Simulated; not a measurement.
Timings for Si2NHCl: HF and r²SCAN

Si2NHCl (SMILES N1[Si]#[Si]1.[Cl-]) has 5 atoms, and is taken here with a charge of −1 and with spin multiplicity 1. A run at the r²SCAN-D4/def2-SVPD level (103 basis functions) took 6.0 s, on 1 thread of an Arm Neoverse N1. Every run below took under ten seconds.

Neighbour distances: Si–Si 2.26 Å, Si–N 1.75 to 1.77 Å, N–H 1.02 Å. No bond of normal length joins Cl and Si2NH, which come within 2.95 Å. Single points, run with an electronic-structure code. Each one ran with 1 thread of an Arm Neoverse N1.

Method     Basis                      Energy (hartree)  HOMO–LUMO gap (eV)  Wall time  Notes
r²SCAN-D4  def2-SVPD (103 functions)  −1094.13549       2.09                6.0 s      no search from other starts
HF         STO-3G (33 functions)      −1079.96034       –                   0.35 s

No ratio is drawn from the two times, since the runs differ in settings.

The r²SCAN-D4/def2-SVPD run was launched with:
    dft run input.yaml --threads 1 --pin off --max-ram 2610MiB --events-out events.jsonl --progress --plain --runs-dir runs

Each time is the wall time of a single run on a host shared with other jobs, which makes it rough. The program was a development build of December 2026, and later builds may differ in speed. Unless noted, its times include a search for a lower state from other starts. The results hold for the settings shown, and need not be converged.
